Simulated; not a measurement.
# BHS at 13 levels of theory: results, times and hardware

BHS has 3 atoms, and is taken here with a charge of +1 and with spin multiplicity 4, which need not be its ground state. A run at the CCSD(T)/def2-QZVPP level (157 basis functions) needed 12 s, on 4 threads of an Arm Neoverse V2.

Neighbour distances: B–S 1.71 Å, S–H 1.37 Å. Single points, computed with an electronic-structure code.

| Method | Basis | Energy (hartree) | Correlation energy (hartree) | Wall time | Hardware | Notes |
| --- | --- | --- | --- | --- | --- | --- |
| PBE | 6-31G (24 functions) | −422.79817 | – | 0.70 s | 1 thread, AMD EPYC 7R13 (Zen 3) | unrestricted |
| B97M-V | 6-31G (24 functions) | −422.91757 | – | 2.6 s | 1 thread, AMD EPYC 7R13 (Zen 3) | unrestricted |
| r²SCAN | 6-31G (24 functions) | −422.97370 | – | 1.6 s | 1 thread, AMD EPYC 7R13 (Zen 3) | unrestricted; also forces |
| HF | 6-31G (24 functions) | −422.23989 | – | 0.21 s | 1 thread, AMD EPYC 7R13 (Zen 3) | unrestricted |
| B3LYP | 6-31G (24 functions) | −423.02936 | – | 0.58 s | 1 thread, AMD EPYC 7R13 (Zen 3) | unrestricted |
| PBE0 | 6-31G (24 functions) | −422.83659 | – | 0.64 s | 1 thread, AMD EPYC 7R13 (Zen 3) | unrestricted; also forces |
| ωB97M-V | 6-31G (24 functions) | −422.96692 | – | 3.0 s | 1 thread, AMD EPYC 7R13 (Zen 3) | unrestricted; also forces |
| B2PLYP | 6-31G (24 functions) | −422.81245 | – | 0.76 s | 1 thread, AMD EPYC 7R13 (Zen 3) | 6 frozen orbitals; unrestricted |
| RPA@PBE | 6-31G (24 functions) | −422.36524 | −0.14047 | 1.1 s | 1 thread, AMD EPYC 7R13 (Zen 3) | 6 frozen orbitals; unrestricted |
| CCSD(T) | 6-31G (24 functions) | −422.31404 | −0.07415 | 0.94 s | 1 thread, AMD EPYC 7R13 (Zen 3) | 6 frozen orbitals; unrestricted; also forces |
| CCSD(T) | def2-QZVPP (157 functions) | −422.59116 | −0.23065 | 12 s | 4 threads, Arm Neoverse V2 | 6 frozen orbitals; unrestricted |
| CCSDT(Q) | 6-31G (24 functions) | −422.31451 | −0.07461 | 2.5 s | 1 thread, AMD EPYC 7R13 (Zen 3) | 6 frozen orbitals; unrestricted |
| CCSDTQ | 6-31G (24 functions) | −422.31451 | −0.07461 | 10 s | 1 × NVIDIA H100 + 2 threads, AMD EPYC 7R13 (Zen 3) | 6 frozen orbitals; unrestricted |
| full CI | 6-31G (24 functions) | −422.31450 | – | 14 s | 1 × NVIDIA H100 + 2 threads, AMD EPYC 7R13 (Zen 3) | 6 frozen orbitals; restricted open-shell |

No ratio to PBE/6-31G is drawn for the higher levels, because of different hardware or settings or searches for a lower state. CCSDTQ/6-31G lies 0.47 millihartree below CCSD(T)/6-31G.

The CCSD(T)/def2-QZVPP run was launched with `dft run in.yaml --threads 4 --pin off --events-out ev --progress --plain --max-ram 9574MiB`.

Times are wall-clock times, each measured once on a shared host, where other jobs can slow it. Other jobs may have used the GPU too. The program was a development build of December 2026, and later builds may differ in speed. Unless noted, its times include a search for a lower state from other starts. Results belong to these settings; their convergence is not shown here.
